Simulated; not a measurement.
What HF and r²SCAN cost for LiMgHSeO2

LiMgHSeO2 has 6 atoms, and is taken here as neutral and with spin multiplicity 1. A run at the r²SCAN-D4/def2-SVP level (92 basis functions) needed 0.66 s, on 2 threads of an AMD EPYC 9R45 (Zen 5).

Neighbour distances include: Mg–Se 2.41 Å, Se–O 1.91 Å, Mg–O 1.71 to 2.32 Å, Li–Mg 3.28 Å. Single points, computed with an electronic-structure code. Each one ran with 2 threads of an AMD EPYC 9R45 (Zen 5).

Method     Basis                    Energy (hartree)  Wall time  Notes
r²SCAN-D4  def2-SVP (92 functions)  −2759.68369       0.66 s     no search from other starts
HF         STO-3G (43 functions)    −2726.36200       0.18 s

No ratio is drawn from the two times, since the runs differ in settings.

The r²SCAN-D4/def2-SVP run was launched with:
    dft run input.yaml --threads 2 --pin off --max-ram 4350MiB --events-out events.jsonl --progress --plain --runs-dir runs

Times are wall-clock times, each measured once on a host shared with other jobs, which makes it rough. The program was a development build of December 2026, and later builds may differ in speed. Unless noted, its times include a search for a lower state from other starts. The results hold for the settings shown, and need not be converged.
